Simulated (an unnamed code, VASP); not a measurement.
The cost of calculations on B2BiSb

The system is a crystal of composition B2BiSb. A run at the G₀W₀@PBE level (4 atoms, 4×4×4 k mesh) needed 21 min in the unnamed code, on 2 threads of an Arm Neoverse V2.

Cell: 4 atoms, space group R3m, edges of 6.577 Å, angles of 33.5°, 19.32 Å³ per atom. Single points, run with the unnamed code. Settings: no spin polarisation.

Method      Basis        k mesh  Gap (eV)  Pressure (GPa)  Largest force (eV/Å)  Wall time  Hardware                                        Notes
PBE         PAW, 420 eV  8×8×8   0.59      1.3             0.018                 6.3 s      2 threads, Intel Xeon 6975P-C (Granite Rapids)  also forces, stress and bands on a path
r²SCAN      PAW, 500 eV  6×6×6   0.70      0.0             0.006                 5.1 s      4 threads, Arm Neoverse V2                      also forces, stress and fields on a grid
HSE06       PAW, 420 eV  4×4×4   1.11      −1.6            0.051                 20 s       4 threads, Arm Neoverse V2                      also forces and stress
HSE06       PAW, 420 eV  6×6×6   1.08      −1.6            0.061                 5.1 min    2 threads, Intel Xeon 6975P-C (Granite Rapids)  also forces, stress and bands on a path
PBE0        PAW, 420 eV  6×6×6   1.71      −1.8            0.067                 4.9 min    2 threads, Intel Xeon 6975P-C (Granite Rapids)  also forces, stress and bands on a path
G₀W₀@HSE06  PAW, 420 eV  4×4×4   1.12      –               –                     7.0 min    2 threads, Arm Neoverse V2                      290 empty bands; screening to 140 eV; contour deformation
G₀W₀@LDA    PAW, 420 eV  4×4×4   0.91      –               –                     4.8 min    2 threads, Arm Neoverse V2                      290 empty bands; screening to 140 eV; contour deformation
G₀W₀@PBE    PAW, 420 eV  4×4×4   0.91      –               –                     21 min     2 threads, Arm Neoverse V2                      534 empty bands; screening to 210 eV; contour deformation

No ratio to PBE is drawn for the higher levels, since the runs differ in hardware or settings. The 1.12 eV of G₀W₀@HSE06 is a quasiparticle gap; its starting point has 1.11 eV.

The cell is the same as above. Single points, run with VASP 6.6.1. Settings: a 4×4×4 k mesh; no spin polarisation.

Method       Basis                                 Gap (eV)  Pressure (GPa)  Largest force (eV/Å)  Hardware                                          Notes
PBE          PAW (B, Bi_d, Sb), 500 eV             0.58      1.5             0.029                 1 MPI rank, AMD EPYC (Zen 5)                      also forces and stress
r²SCAN       PAW (B, Bi_d, Sb), 550 eV             0.70      0.1             0.034                 1 MPI rank, Intel Xeon Platinum 8375C (Ice Lake)  also forces and stress
G₀W₀@r²SCAN  PAW (B_GW, Bi_d_GW, Sb_d_GW), 500 eV  1.00      –               –                     1 MPI rank, AMD EPYC (Zen 5)                      309 bands; screening to 140 eV; PRECFOCK = Fast

The 1.00 eV of G₀W₀@r²SCAN is a quasiparticle gap; its starting point has 0.70 eV.

Starting cell: 4 atoms, space group R3m, edges of 6.610 Å, angles of 33.5°, 19.61 Å³ per atom. Relaxation of cell and atoms, computed with the unnamed code. Settings: plane waves to 500 eV with PAW; an 8×8×8 k mesh; no spin polarisation. r²SCAN took 43 s on 2 threads of an Intel Xeon 6975P-C (Granite Rapids). Result: relaxed volume 19.32 Å³/atom, gap 0.70 eV.

The G₀W₀@PBE run was launched with:
    dft run input.yaml --threads 2 --pin off --max-ram 3686MiB --backend cpu --events-out ev --progress --plain --runs-dir out

Times are wall-clock times, each measured once on a shared host, where other jobs can slow it. The times of the unnamed code are those of a development build of December 2026. Gaps are read on the k mesh, which can miss the band edges. The results hold for the settings shown, and need not be converged.
